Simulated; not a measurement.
# How long does CCSD(T) take for Li4F4?

Li4F4 has 8 atoms, and is taken here as neutral and with spin multiplicity 1. A run at the CCSD(T)/def2-TZVPP level (200 basis functions) took 2.5 min, on 4 threads of an Arm Neoverse V1, building on an earlier run. Every run below took under five minutes.

Neighbour distances: Li–F 1.81 Å, Li–Li 2.43 Å. Single points, computed with an electronic-structure code. Settings: no search from other starts. Hardware for each run: 4 threads of an Arm Neoverse V1.

| Method | Basis | Energy (hartree) | Correlation energy (hartree) | HOMO–LUMO gap (eV) | Wall time | Notes |
| --- | --- | --- | --- | --- | --- | --- |
| LDA | def2-TZVP (180 functions) | −427.06899 | – | 6.98 | 0.95 s | started from an earlier run |
| PBE-D4 | def2-TZVP (180 functions) | −429.66828 | – | 6.63 | 1.5 s | started from an earlier run |
| B97M-V | def2-TZVP (180 functions) | −430.09218 | – | 7.34 | 7.0 s | started from an earlier run |
| r²SCAN-D4 | def2-TZVP (180 functions) | −429.96359 | – | 7.74 | 3.6 s | started from an earlier run; also forces |
| HF | 6-31G (72 functions) | −428.03869 | – | 15.70 | 0.30 s |  |
| CAM-B3LYP-D4 | def2-TZVP (180 functions) | −430.03272 | – | 11.28 | 2.4 s | started from an earlier run |
| PBE0-D4 | def2-TZVP (180 functions) | −429.68196 | – | 9.22 | 2.1 s | started from an earlier run |
| ωB97X-V | def2-TZVP (180 functions) | −429.98738 | – | 13.06 | 6.5 s | started from an earlier run |
| PBE-QIDH | def2-TZVP (180 functions) | −429.65632 | – | – | 4.2 s | 4 frozen orbitals; started from an earlier run |
| MP2 | def2-TZVP (180 functions) | −429.44107 | −1.21410 | – | 1.6 s | 4 frozen orbitals; started from an earlier run |
| RPA@PBE | def2-TZVP (180 functions) | −430.02241 | −1.85444 | – | 4.3 s | 4 frozen orbitals; started from an earlier run |
| CCSD(T) | def2-TZVPP (200 functions) | −429.49229 | −1.26342 | – | 2.5 min | 4 frozen orbitals; started from an earlier run |

No ratio to PBE-D4/def2-TZVP is drawn for the higher levels, because of different settings or a start from an earlier run.

The CCSD(T)/def2-TZVPP run was launched with `dft run in.yaml --threads 4 --pin off --events-out ev --progress --plain --max-ram 3916MiB`.

Times are wall-clock times, each measured once on a shared host, where other jobs can slow it. The times of the program are those of a development build of December 2026. Results belong to these settings; their convergence is not shown here.
